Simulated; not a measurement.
# B2Sb: results and run times by method

B2Sb has 3 atoms, and is taken here with a charge of −1 and with spin multiplicity 1. A run at the CCSD(T)/def2-TZVPD level (130 basis functions) needed 11 s, on 2 threads of an Intel Xeon 6975P-C (Granite Rapids), building on an earlier run. Every run below took under a minute.

Neighbour distances: B–Sb 2.14 Å, B–B 1.53 Å. Single points, computed with an electronic-structure code. Settings: def2-TZVPD (130 functions); core potential. Each one ran with 2 threads of an Intel Xeon 6975P-C (Granite Rapids).
- PBE-D4 (no search from other starts; started from an earlier run): 0.75 s; energy −289.76894 hartree, HOMO–LUMO gap 0.16 eV
- r²SCAN-D4 (no search from other starts; started from an earlier run): 1.4 s; energy −289.90156 hartree, HOMO–LUMO gap 0.29 eV
- PBE0-D4: 0.90 s; energy −289.77691 hartree, HOMO–LUMO gap 1.67 eV
- CCSD(T) (6 frozen orbitals; no search from other starts; started from an earlier run): 11 s; energy −289.05551 hartree, correlation energy −0.57941 hartree

No ratio to PBE-D4 is drawn for r²SCAN-D4, PBE0-D4 or CCSD(T), because of different settings or a start from an earlier run. The highest filled level lies above zero in at least one run, where the extra charge is then held only by the finite basis.

The CCSD(T) run was launched with `dft run in.yaml --threads 2 --pin off --events-out ev --progress --plain --max-ram 4352MiB`.

Each time is the wall time of a single run on a shared host, where other jobs can slow it. The program was a development build of December 2026, and later builds may differ in speed. Unless noted, its times include a search for a lower state from other starts. The results hold for the settings shown, and need not be converged.
